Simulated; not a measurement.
C2H3AlF: results and run times by method

C2H3AlF (SMILES C=[C+][AlH][F]) has 7 atoms, and is taken here with a charge of +1 and with spin multiplicity 1. A run at the r²SCAN-D4/def2-SVP level (75 basis functions) took 3.9 s, on 1 thread of an AMD EPYC (Zen 3). Every run below took under ten seconds.

Neighbour distances include: Al–F 1.62 Å, Al–C 2.07 Å, C–C 1.26 Å, Al–H 1.50 Å. Single points, run with an electronic-structure code. Each run used 1 thread of an AMD EPYC (Zen 3).

Method     Basis                    Energy (hartree)  Wall time  Notes
r²SCAN-D4  def2-SVP (75 functions)  −419.62681        3.9 s      no search from other starts
HF         STO-3G (27 functions)    −413.36335        0.69 s

No cost ratio is given, since the runs differ in settings.

The r²SCAN-D4/def2-SVP run was launched with:
    dft run input.yaml --threads 1 --pin off --max-ram 2610MiB --events-out events.jsonl --progress --plain --runs-dir runs

Times are wall-clock times, each measured once on a host shared with other jobs, which makes it rough. The times of the program are those of a development build of December 2026. Unless noted, its times include a search for a lower state from other starts. The results hold for the settings shown, and need not be converged.
